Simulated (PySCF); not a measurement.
# What BHandHLYP and PBE0 cost for C5H13P2

C5H13P2 (SMILES CC[PH2+]C=CPC) has 20 atoms, and is taken here with a charge of +1 and with spin multiplicity 1. An NMR calculation at the PBE0/pcSseg-1 level (198 basis functions) took 39 s in PySCF, on 1 thread of an Intel Xeon Platinum 8581C (Emerald Rapids).

Neighbour distances: C–P 1.79 to 1.84 Å, C–C 1.33 to 1.53 Å, P–H 1.37 to 1.40 Å, C–H 1.08 to 1.10 Å. NMR calculations with field gradients, run with PySCF 2.14.0 (with in-house routines). Settings: pcSseg-1 (198 functions); density fitting. Each one ran with 1 thread of an Intel Xeon Platinum 8581C (Emerald Rapids).

| Method | Mean C shielding (ppm) | Mean H shielding (ppm) | HOMO–LUMO gap (eV) | Wall time |
| --- | --- | --- | --- | --- |
| BHandHLYP | 116.1 | 28.30 | 7.84 | 30 s |
| PBE0 | 116.7 | 28.05 | 5.69 | 39 s |

No cost ratio is given, since the runs differ in settings.

Each time is the wall time of a single run on a shared host, where other jobs can slow it. Results belong to these settings; their convergence is not shown here.
